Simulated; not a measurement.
# CH9BClNSi2: results and run times by method

CH9BClNSi2 (SMILES BN([SiH2]C)[SiH2]Cl) has 15 atoms, and is taken here as neutral and with spin multiplicity 1. A run at the CCSD(T)/def2-SVP level (141 basis functions) finished in 17 s, on 4 threads of an Arm Neoverse V2. Every run below took under a minute.

Neighbour distances include: Si–Cl 2.06 Å, Si–N 1.73 to 1.77 Å, Si–C 1.86 Å, B–N 1.41 Å. Single points, run with an electronic-structure code. Each run used 4 threads of an Arm Neoverse V2.

| Method | Basis | Energy (hartree) | Correlation energy (hartree) | HOMO–LUMO gap (eV) | Dipole (D) | Wall time | Notes |
| --- | --- | --- | --- | --- | --- | --- | --- |
| LDA | def2-TZVPP (345 functions) | −1157.55337 | – | 5.44 | – | 2.5 s |  |
| revPBE-D4 | def2-TZVPP (345 functions) | −1162.30899 | – | 5.69 | – | 4.0 s |  |
| B97M-V | def2-TZVPP (345 functions) | −1162.26370 | – | 6.23 | – | 20 s |  |
| r²SCAN-D4 | def2-TZVPP (345 functions) | −1162.37027 | – | 6.25 | 0.90 | 10 s | also forces |
| HSE06-D4 | def2-TZVPP (345 functions) | −1161.95562 | – | 7.06 | – | 7.5 s |  |
| PBE0-D4 | def2-TZVPP (345 functions) | −1161.98519 | – | 7.84 | – | 7.5 s |  |
| ωB97X-V | def2-TZVPP (345 functions) | −1162.33662 | – | 12.32 | – | 16 s |  |
| B2PLYP | def2-TZVPP (345 functions) | −1162.04353 | – | – | – | 12 s | 18 frozen orbitals |
| MP2 | def2-TZVPP (345 functions) | −1160.76472 | −0.92432 | – | – | 8.0 s | 18 frozen orbitals |
| RPA@PBE | def2-TZVPP (345 functions) | −1161.37932 | −1.61464 | – | – | 11 s | 18 frozen orbitals |
| CCSD(T) | def2-SVP (141 functions) | −1160.16011 | −0.82612 | – | – | 17 s | 18 frozen orbitals |

With matching settings and hardware, B2PLYP/def2-TZVPP took about 4.8 times as long as LDA/def2-TZVPP, MP2/def2-TZVPP about 3.2 times and RPA@PBE/def2-TZVPP about 4.4 times. No ratio to LDA/def2-TZVPP is drawn for r²SCAN-D4/def2-TZVPP or CCSD(T)/def2-SVP, since the runs differ in settings.

The CCSD(T)/def2-SVP run was launched with `dft run in.yaml --threads 4 --pin off --events-out ev --progress --plain --max-ram 11315MiB`.

Times are wall-clock times, each measured once on a host shared with other jobs, which makes it rough. The times of the program are those of a development build of December 2026. Unless noted, its times include a search for a lower state from other starts. Results belong to these settings; their convergence is not shown here.
